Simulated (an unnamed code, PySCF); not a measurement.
# How long does PBE0 take for C5H7FSi?

C5H7FSi (SMILES CC1=C(F)C=C[SiH2]1) has 14 atoms, and is taken here as neutral and with spin multiplicity 1. An NMR calculation at the PBE0/pcSseg-1 level (161 basis functions) finished in 37 s in PySCF, on 1 thread of an Arm Neoverse N1.

Neighbour distances include: Si–C 1.89 Å, C–F 1.36 Å, C–C 1.34 to 1.49 Å, Si–H 1.46 Å. Single points, computed with the unnamed code. Each one ran with 2 threads of an Intel Xeon Platinum 8259CL (Cascade Lake).

| Method | Basis | Energy (hartree) | HOMO–LUMO gap (eV) | Notes |
| --- | --- | --- | --- | --- |
| r²SCAN-D4 | def2-SVP (137 functions) | −583.54436 | 3.40 | no search from other starts |
| HF | STO-3G (46 functions) | −574.70665 | – |  |

Neighbour distances include: Si–C 1.89 Å, C–F 1.36 Å, C–C 1.34 to 1.49 Å, Si–H 1.46 Å. NMR calculation with field gradients, computed with PySCF 2.14.0 (with in-house routines). Settings: pcSseg-1 (161 functions); density fitting. PBE0 took 37 s on 1 thread of an Arm Neoverse N1. Result: mean C shielding 69.3 ppm, mean H shielding 27.62 ppm, HOMO–LUMO gap 5.06 eV.

The r²SCAN-D4/def2-SVP run was launched with `dft run input.yaml --threads 2 --pin off --max-ram 5220MiB --events-out events.jsonl --progress --plain --runs-dir runs`.

Each time is the wall time of a single run on a host shared with other jobs, which makes it rough. The unnamed code was a development build of December 2026. The results hold for the settings shown, and need not be converged.
